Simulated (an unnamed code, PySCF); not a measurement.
# The cost of calculations on CH8N2Si2

CH8N2Si2 has 13 atoms, and is taken here as neutral and with spin multiplicity 1. A run at the MP2/cc-pVQZ level (523 basis functions) finished in the unnamed code, on 4 threads of an Intel Xeon Platinum 8259CL (Cascade Lake).

Neighbour distances include: Si–Si 2.61 Å, Si–N 1.74 Å, C–N 1.43 Å, Si–H 1.46 Å. NMR calculations, run with PySCF 2.14.0 (with in-house routines). Settings: density fitting. Each run used 1 thread of an Arm Neoverse V1.
- HCTH407 (Sadlej pVTZ, 208 functions; continuum solvent, acetone): 24 s; mean C shielding 158.7 ppm, mean H shielding 27.77 ppm, HOMO–LUMO gap 3.73 eV
- OLYP (pcSseg-1, 139 functions): 18 s; mean C shielding 151.1 ppm, mean H shielding 27.81 ppm, HOMO–LUMO gap 3.94 eV
- PBE0 (pcSseg-1, 139 functions; also field gradients): 14 s; mean C shielding 155.8 ppm, mean H shielding 27.89 ppm, HOMO–LUMO gap 6.07 eV

No ratio to HCTH407 is drawn for PBE0/pcSseg-1, since the runs differ in settings.

Neighbour distances include: Si–Si 2.61 Å, Si–N 1.74 Å, C–N 1.43 Å, Si–H 1.46 Å. Single point, computed with the unnamed code. Settings: cc-pVQZ (523 functions), MP2 (13 frozen orbitals) on 4 threads of an Intel Xeon Platinum 8259CL (Cascade Lake). Result: energy −730.36122 hartree, correlation energy −0.88905 hartree.

The MP2/cc-pVQZ run was launched with `dft run input.yaml --threads 4 --pin off --max-ram 10800MiB --backend cpu --events-out ev --progress --plain --runs-dir out`.

Each time is the wall time of a single run on a host shared with other jobs, which makes it rough. The unnamed code was a development build of December 2026. Results belong to these settings; their convergence is not shown here.
